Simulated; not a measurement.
# C3H9AlO2: results and run times by method

C3H9AlO2 has 15 atoms, and is taken here as neutral and with spin multiplicity 3, which need not be its ground state. A run at the PBE0/def2-SVPD level (202 basis functions) needed 67 s, on 2 threads of an AMD EPYC (Zen 3). Every run below took under five minutes.

Neighbour distances include: Al–O 1.71 to 1.98 Å, Al–C 1.95 to 1.96 Å, C–O 1.41 to 1.48 Å, O–H 0.96 Å. Single point, computed with an electronic-structure code. Settings: def2-SVPD (202 functions); unrestricted. PBE0 took 67 s on 2 threads of an AMD EPYC (Zen 3). Result: energy −511.76012 hartree.

Another geometry was used too. Neighbour distances include: Al–O 1.64 to 1.89 Å, Al–C 1.99 to 2.00 Å, C–O 1.40 to 1.47 Å, O–H 0.95 Å. Single point, computed with an electronic-structure code. Settings: def2-SVP (133 functions); unrestricted; no search from other starts. r²SCAN-D4 took 13 s on 2 threads of an AMD EPYC (Zen 3). Result: energy −511.97346 hartree.

The PBE0/def2-SVPD run was launched with `dft run input.yaml --threads 2 --pin off --max-ram 5220MiB --events-out events.jsonl --progress --plain --runs-dir runs`.

Each time is the wall time of a single run on a shared host, where other jobs can slow it. The program was a development build of December 2026, and later builds may differ in speed. Unless noted, its times include a search for a lower state from other starts. The results hold for the settings shown, and need not be converged.
